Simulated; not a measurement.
# The cost of calculations on LaCoO3

The system is a crystal of composition LaCoO3. A run at the HSE06 level (20 atoms, 4×4×2 k mesh) needed 7.5 min, on one NVIDIA H100 GPU and 2 threads of an AMD EPYC 7R13 (Zen 3). Every run below took under ten minutes.

Cell: 20 atoms, space group R-3c, edges of 5.339, 5.423 and 7.609 Å, angles of 90°, 88.7° and 90°, 11.01 Å³ per atom. Single points with forces, stress and bands on a path, computed with an electronic-structure code. Settings: no spin polarisation. Hardware for each run: one NVIDIA H100 GPU and 2 threads of an AMD EPYC 7R13 (Zen 3).
- PBE (plane waves to 420 eV with PAW; 6×6×4 mesh): 55 s; no gap, pressure 4.1 GPa, largest force 0.143 eV/Å
- r²SCAN (plane waves to 500 eV with PAW; 6×6×4 mesh; also fields on a grid): 66 s; gap 0.49 eV, pressure 0.0 GPa, largest force 0.002 eV/Å
- HSE06 (plane waves to 420 eV with PAW; 4×4×2 mesh): 7.5 min; gap 2.65 eV, pressure −2.4 GPa, largest force 0.020 eV/Å

No ratio to PBE is drawn for r²SCAN or HSE06, since the runs differ in settings. A busy host probably lengthened the runs of PBE and r²SCAN.

Starting cell: 20 atoms, space group R-3c, edges of 5.365, 5.486 and 7.671 Å, angles of 90°, 88.2° and 90°, 11.28 Å³ per atom. Relaxation of cell and atoms, run with an electronic-structure code. Settings: plane waves to 500 eV with PAW; a 4×4×4 k mesh; no spin polarisation. r²SCAN took 65 s on one NVIDIA H100 GPU and 2 threads of an AMD EPYC 7R13 (Zen 3). Result: relaxed volume 11.01 Å³/atom, gap 0.49 eV.

A busy host probably lengthened the run of r²SCAN.

Each time is the wall time of a single run on a host shared with other jobs, which makes it rough. Other jobs may have used the GPU too. The program was a development build of December 2026, and later builds may differ in speed. Gaps are read on the k mesh, which can miss the band edges. Results belong to these settings; their convergence is not shown here.
